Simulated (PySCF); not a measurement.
# How long does PBE0 take for C12H21AlS?

C12H21AlS (SMILES [CH3][Al]([CH3])[S]C12CC3CC(CC(C3)C1)C2) has 35 atoms, and is taken here as neutral and with spin multiplicity 1. An NMR calculation at the PBE0/pcSseg-1 level (357 basis functions) needed 3.2 min in PySCF, on 1 thread of an Intel Xeon Platinum 8488C (Sapphire Rapids). Every run below took under five minutes.

Neighbour distances include: Al–S 2.23 Å, C–S 1.86 Å, Al–C 1.99 to 2.00 Å, C–C 1.52 to 1.53 Å. NMR calculations, computed with PySCF 2.14.0 (with in-house routines). Settings: density fitting. Each run used 1 thread of an Intel Xeon Platinum 8488C (Sapphire Rapids).

| Method | Basis | Mean C shielding (ppm) | Mean H shielding (ppm) | HOMO–LUMO gap (eV) | Wall time |
| --- | --- | --- | --- | --- | --- |
| CAM-B3LYP | 6-31G (176 functions) | 164.8 | 31.54 | 7.47 | 95 s |
| PBE0 | pcSseg-1 (357 functions) | 150.1 | 30.30 | 5.26 | 3.2 min |

No ratio is drawn from the two times, since the runs differ in settings.

Times are wall-clock times, each measured once on a host shared with other jobs, which makes it rough. The results hold for the settings shown, and need not be converged.
